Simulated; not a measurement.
# Sn4Cl4 at 6 levels of theory: results, times and hardware

Sn4Cl4 has 8 atoms, and is taken here as neutral and with spin multiplicity 1. A run at the RPA@PBE/def2-SVP level (176 basis functions) took 16 s, on 4 threads of an Intel Xeon at 2.5 GHz, building on an earlier run. Every run below took under a minute.

Neighbour distances: Sn–Sn 3.05 to 3.43 Å, Sn–Cl 2.52 to 2.86 Å. Single points, run with an electronic-structure code. Settings: no search from other starts; core potential; started from an earlier run. Hardware for each run: 4 threads of an Intel Xeon at 2.5 GHz.

| Method | Basis | Energy (hartree) | Correlation energy (hartree) | HOMO–LUMO gap (eV) | Wall time | Notes |
| --- | --- | --- | --- | --- | --- | --- |
| PBE-D4 | def2-SVP (176 functions) | −2697.01677 | – | 1.45 | 4.9 s |  |
| r²SCAN-D4 | def2-TZVP (348 functions) | −2698.59941 | – | 1.63 | 29 s |  |
| PBE0-D4 | def2-SVP (176 functions) | −2697.17992 | – | 2.75 | 12 s |  |
| B2PLYP | def2-TZVP (348 functions) | −2697.03206 | – | – | 58 s | 36 frozen orbitals |
| MP2 | def2-SVP (176 functions) | −2691.99296 | −0.91320 | – | 14 s | 36 frozen orbitals |
| RPA@PBE | def2-SVP (176 functions) | −2692.47490 | −1.49703 | – | 16 s | 36 frozen orbitals |

No ratio to PBE-D4/def2-SVP is drawn for the higher levels, because of different settings or a start from an earlier run.

The RPA@PBE/def2-SVP run was launched with `dft run in.yaml --threads 4 --pin off --events-out ev --progress --plain --max-ram 4787MiB`.

Each time is the wall time of a single run on a shared host, where other jobs can slow it. The program was a development build of December 2026, and later builds may differ in speed. Results belong to these settings; their convergence is not shown here.
